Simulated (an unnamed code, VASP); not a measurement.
# In27P26: results and run times by method

The system is a supercell of composition In27P26 with a charge of +2 per cell. A run at the HSE06 level (53 atoms, 1×1×1 shifted k mesh) finished in 2.1 min in the unnamed code, on one NVIDIA H100 GPU and 2 threads of an AMD EPYC 7R13 (Zen 3), building on an earlier run.

Cell: 53 atoms, edges of 12.532 Å, angles of 60°, 26.26 Å³ per atom. Single points with forces, computed with the unnamed code. Settings: spin-polarised; total moment held. Each one ran with one NVIDIA H100 GPU and 2 threads of an AMD EPYC 7R13 (Zen 3).
- r²SCAN (plane waves to 500 eV with PAW; 2×2×2 shifted mesh): 41 s; gap 0.09 eV, largest force 0.132 eV/Å, net moment 1.00 μB
- HSE06 (plane waves to 420 eV with PAW; 1×1×1 shifted mesh; started from an earlier run; also populations, field gradients and analysis of states): 2.1 min; largest force 0.321 eV/Å

No ratio is drawn from the two times, since the runs differ in settings. At one k point in this cell, the results of HSE06 may be off.

Another structure of this composition: 53 atoms, edges of 12.433 Å, angles of 60°, 25.64 Å³ per atom. Single point with forces, stress and populations, computed with VASP 6.6.1. Settings: plane waves to 400 eV with PAW (In_d, P); a 1×1×1 k mesh; spin-polarised; PBE with 1 MPI rank on an AMD EPYC 7R13 (Zen 3). Result: largest force 0.101 eV/Å.

Times are wall-clock times, each measured once on a host shared with other jobs, which makes it rough. Other jobs may have used the GPU too. The times of the unnamed code are those of a development build of December 2026. With spin, its times can include a search for a lower state. Gaps lie between the cell's highest filled and lowest empty level on the k mesh. Results belong to these settings; their convergence is not shown here.
